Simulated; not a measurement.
# CAlBCl: results and run times by method

CAlBCl (SMILES B#[C][Al+][Cl]) has 4 atoms, and is taken here with a charge of +1 and with spin multiplicity 1. A run at the r²SCAN-D4/def2-SVP level (64 basis functions) needed 2.8 s, on 1 thread of an Arm Neoverse V2. Every run below took under ten seconds.

Neighbour distances: Al–Cl 1.98 Å, Al–C 1.88 Å, B–C 1.32 Å. Single points, run with an electronic-structure code. Each one ran with 1 thread of an Arm Neoverse V2.

| Method | Basis | Energy (hartree) | Wall time | Notes |
| --- | --- | --- | --- | --- |
| r²SCAN-D4 | def2-SVP (64 functions) | −764.74619 | 2.8 s | no search from other starts |
| HF | STO-3G (28 functions) | −754.97906 | 0.10 s |  |

No ratio is drawn from the two times, since the runs differ in settings.

The r²SCAN-D4/def2-SVP run was launched with `dft run input.yaml --threads 1 --pin off --max-ram 2610MiB --events-out events.jsonl --progress --plain --runs-dir runs`.

Each time is the wall time of a single run on a host shared with other jobs, which makes it rough. The program was a development build of December 2026, and later builds may differ in speed. Unless noted, its times include a search for a lower state from other starts. Results belong to these settings; their convergence is not shown here.
